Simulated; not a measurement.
# Timings for CH4F2NSi: HF and r²SCAN

CH4F2NSi (SMILES [NH]C[SiH](F)F) has 9 atoms, and is taken here as neutral and with spin multiplicity 2. A run at the r²SCAN-D4/def2-SVP level (94 basis functions) took 1.5 s, on 2 threads of an Intel Xeon 6975P-C (Granite Rapids). Every run below took under ten seconds.

Neighbour distances include: Si–F 1.59 to 1.60 Å, Si–C 1.93 Å, C–N 1.39 Å, Si–H 1.44 Å. Single points, computed with an electronic-structure code. Settings: unrestricted. Each run used 2 threads of an Intel Xeon 6975P-C (Granite Rapids).
- r²SCAN-D4 (def2-SVP, 94 functions; no search from other starts): 1.5 s; energy −584.01334 hartree
- HF (STO-3G, 33 functions): 0.20 s; energy −575.15237 hartree

No ratio is drawn from the two times, since the runs differ in settings.

The r²SCAN-D4/def2-SVP run was launched with `dft run input.yaml --threads 2 --pin off --max-ram 4350MiB --events-out events.jsonl --progress --plain --runs-dir runs`.

Each time is the wall time of a single run on a host shared with other jobs, which makes it rough. The times of the program are those of a development build of December 2026. Unless noted, its times include a search for a lower state from other starts. The results hold for the settings shown, and need not be converged.
